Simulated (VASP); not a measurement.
# What LDA and r²SCAN cost for TaTc3

The system is a crystal of composition TaTc3. A run at the r²SCAN level (4 atoms, 5×5×5 k mesh) needed 50 s in VASP, with 1 MPI rank on an Intel Xeon. Every run below took under five minutes.

Starting cell: 4 atoms, space group Pm-3m, edges of 3.928 Å, angles of 90°, 15.15 Å³ per atom. Relaxation of cell and atoms, computed with VASP 6.6.1. Settings: plane waves to 600 eV with PAW (Ta_pv, Tc_pv); a 6×6×6 k mesh; no spin polarisation. LDA took 89 s with 1 MPI rank on an Intel Xeon Platinum 8375C (Ice Lake). Result: relaxed volume 14.71 Å³/atom, no gap.

Another cell: 4 atoms, space group Pm-3m, edges of 3.933 Å, angles of 90°, 15.21 Å³ per atom. Single point, run with VASP 6.6.1. Settings: plane waves to 520 eV with PAW (Ta_pv, Tc_pv); a 5×5×5 k mesh; no spin polarisation. r²SCAN took 50 s with 1 MPI rank on an Intel Xeon. Result: no gap, pressure 0.4 GPa.

The time of r²SCAN includes a first step with PBE, which took 14 s.

Each step of the r²SCAN run was launched with `mpirun -np 1 vasp_std > vasp.out`.

Times are wall-clock times, each measured once on a host shared with other jobs, which makes it rough. The results hold for the settings shown, and need not be converged.
